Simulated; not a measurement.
# CH7AlOSi: results and run times by method

CH7AlOSi has 11 atoms, and is taken here as neutral and with spin multiplicity 1. A run at the CCSD(T)/def2-TZVPP level (244 basis functions) took 78 s, on 4 threads of an Arm Neoverse V1. Every run below took under five minutes.

Neighbour distances include: Al–Si 2.46 Å, Al–O 1.70 Å, Al–C 1.94 Å, Si–H 1.49 Å. The geometry need not be a minimum. Single points, computed with an electronic-structure code. Each run used 4 threads of an Arm Neoverse V1.

| Method | Basis | Energy (hartree) | Correlation energy (hartree) | HOMO–LUMO gap (eV) | Wall time | Notes |
| --- | --- | --- | --- | --- | --- | --- |
| BLYP-D4 | def2-TZVPP (244 functions) | −649.56201 | – | – | 1.8 s |  |
| PBE-D4 | def2-TZVPP (244 functions) | −649.16254 | – | – | 1.8 s |  |
| B97M-V | def2-TZVPP (244 functions) | −649.43510 | – | – | 7.5 s |  |
| r²SCAN-D4 | def2-TZVPP (244 functions) | −649.47351 | – | – | 3.6 s |  |
| HF | STO-3G (35 functions) | −639.99068 | – | – | 0.10 s |  |
| B3LYP-D4 | def2-TZVPP (244 functions) | −649.65486 | – | – | 2.1 s |  |
| PBE0-D4 | def2-TZVPP (244 functions) | −649.22412 | – | 6.24 | 2.5 s |  |
| ωB97M-V | def2-TZVPP (244 functions) | −649.49082 | – | – | 7.5 s |  |
| B2PLYP | def2-TZVPP (244 functions) | −649.26142 | – | – | 4.4 s | 12 frozen orbitals |
| MP2 | def2-QZVPP (464 functions) | −648.48386 | −0.67576 | – | 17 s | 12 frozen orbitals |
| RPA@PBE | def2-TZVPP (244 functions) | −648.82739 | −1.09270 | – | 5.5 s | 12 frozen orbitals |
| CCSD(T) | def2-TZVPP (244 functions) | −648.48731 | −0.70108 | – | 78 s | 12 frozen orbitals |

At the same numerical settings on the same kind of machine, B2PLYP/def2-TZVPP took about 2.5 times as long as PBE-D4/def2-TZVPP, RPA@PBE/def2-TZVPP about 3.1 times and CCSD(T)/def2-TZVPP about 44 times. No ratio to PBE-D4/def2-TZVPP is drawn for MP2/def2-QZVPP, since the runs differ in settings.

The CCSD(T)/def2-TZVPP run was launched with `dft run in.yaml --threads 4 --pin off --events-out ev --progress --plain --max-ram 9574MiB`.

Each time is the wall time of a single run on a shared host, where other jobs can slow it. The program was a development build of December 2026, and later builds may differ in speed. Unless noted, its times include a search for a lower state from other starts. The results hold for the settings shown, and need not be converged.
